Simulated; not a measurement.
# What PBE and CCSD(T) cost for C4H13GeN

C4H13GeN has 19 atoms, and is taken here as neutral and with spin multiplicity 1. A run at the CCSD(T)/def2-SVP level (167 basis functions) finished in 77 s, on 4 threads of an Intel Xeon at 2.5 GHz, building on an earlier run.

Neighbour distances include: Ge–N 1.86 Å, Ge–C 1.96 to 1.98 Å, C–N 1.45 Å, N–H 1.02 Å. Single points, computed with an electronic-structure code. Settings: no search from other starts. Each one ran with 4 threads of an Intel Xeon at 2.5 GHz.

| Method | Basis | Energy (hartree) | Correlation energy (hartree) | HOMO–LUMO gap (eV) | Wall time | Notes |
| --- | --- | --- | --- | --- | --- | --- |
| LDA | def2-TZVP (281 functions) | −2286.95908 | – | 4.79 | 3.9 s | started from an earlier run |
| PBE-D4 | def2-TZVP (281 functions) | −2291.50750 | – | 4.82 | 5.5 s | started from an earlier run |
| r²SCAN-D4 | def2-TZVP (281 functions) | −2291.97375 | – | 5.78 | 9.0 s | started from an earlier run |
| HF | def2-TZVP (281 functions) | −2288.95962 | – | 12.79 | 8.0 s | started from an earlier run |
| B3LYP-D4 | 6-31G (98 functions) | −2291.71075 | – | 7.08 | 3.5 s |  |
| PBE0-D4 | def2-TZVP (281 functions) | −2291.59883 | – | 6.97 | 9.0 s | started from an earlier run |
| MP2 | def2-TZVP (281 functions) | −2290.11770 | −1.15806 | – | 10 s | 14 frozen orbitals; started from an earlier run |
| RPA@PBE | def2-TZVP (281 functions) | −2290.78680 | −1.90072 | – | 16 s | 14 frozen orbitals; started from an earlier run |
| CCSD(T) | def2-SVP (167 functions) | −2289.54921 | −1.08959 | – | 77 s | 14 frozen orbitals; started from an earlier run |

No ratio to PBE-D4/def2-TZVP is drawn for the higher levels, because of different settings or a start from an earlier run.

The CCSD(T)/def2-SVP run was launched with `dft run in.yaml --threads 4 --pin off --events-out ev --progress --plain --max-ram 4787MiB`.

Times are wall-clock times, each measured once on a shared host, where other jobs can slow it. The times of the program are those of a development build of December 2026. Results belong to these settings; their convergence is not shown here.
